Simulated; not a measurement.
What r²SCAN and CCSD(T) cost for C5H8N2O

C5H8N2O (SMILES C=CC(N)=CN=CO) has 16 atoms, and is taken here as neutral and with spin multiplicity 1. A run at the CCSD(T)/def2-SVP level (152 basis functions) needed 3.4 min, on 2 threads of an AMD EPYC (Zen 3).

Neighbour distances include: C–O 1.33 Å, C–N 1.27 to 1.38 Å, C–C 1.34 to 1.46 Å, O–H 0.97 Å. Single points, computed with an electronic-structure code. Hardware for each run: 2 threads of an AMD EPYC (Zen 3).

Method   Basis                       Energy (hartree)  Correlation energy (hartree)  Wall time  Notes
MP2      def2-TZVPP (360 functions)  −379.31286        −1.44822                      53 s       8 frozen orbitals
CCSD(T)  def2-SVP (152 functions)    −378.70618        −1.27615                      3.4 min    8 frozen orbitals

No ratio is drawn from the two times, since the runs differ in settings.

Another geometry was used too. Neighbour distances include: C–O 1.34 Å, C–N 1.27 to 1.38 Å, C–C 1.33 to 1.45 Å, O–H 0.97 Å. Single point, run with an electronic-structure code. Settings: def2-SVP (152 functions); no search from other starts. r²SCAN-D4 took 8.4 s on 2 threads of an AMD EPYC (Zen 3). Result: energy −379.54380 hartree, HOMO–LUMO gap 2.92 eV.

The CCSD(T)/def2-SVP run was launched with:
    dft run input.yaml --threads 2 --pin off --max-ram 5220MiB --events-out events.jsonl --progress --plain --runs-dir runs

Times are wall-clock times, each measured once on a shared host, where other jobs can slow it. The program was a development build of December 2026, and later builds may differ in speed. Unless noted, its times include a search for a lower state from other starts. Results belong to these settings; their convergence is not shown here.
